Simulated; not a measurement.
# CH5AlNO at 2 levels of theory: results, times and hardware

CH5AlNO has 9 atoms, and is taken here as neutral and with spin multiplicity 2. A run at the r²SCAN-D4/def2-SVP level (85 basis functions) needed 1.9 s, on 2 threads of an Arm Neoverse V2.

Neighbour distances include: Al–O 1.64 Å, Al–N 1.87 Å, Al–C 2.14 Å, C–N 1.41 Å. Single points, computed with an electronic-structure code. Settings: unrestricted. Hardware for each run: 2 threads of an Arm Neoverse V2.
- r²SCAN-D4 (def2-SVP, 85 functions; no search from other starts): 1.9 s; energy −413.20232 hartree
- HF (STO-3G, 29 functions): 0.10 s; energy −406.86939 hartree

No ratio is drawn from the two times, since the runs differ in settings.

The r²SCAN-D4/def2-SVP run was launched with `dft run input.yaml --threads 2 --pin off --max-ram 4350MiB --events-out events.jsonl --progress --plain --runs-dir runs`.

Each time is the wall time of a single run on a host shared with other jobs, which makes it rough. The times of the program are those of a development build of December 2026. Unless noted, its times include a search for a lower state from other starts. Results belong to these settings; their convergence is not shown here.
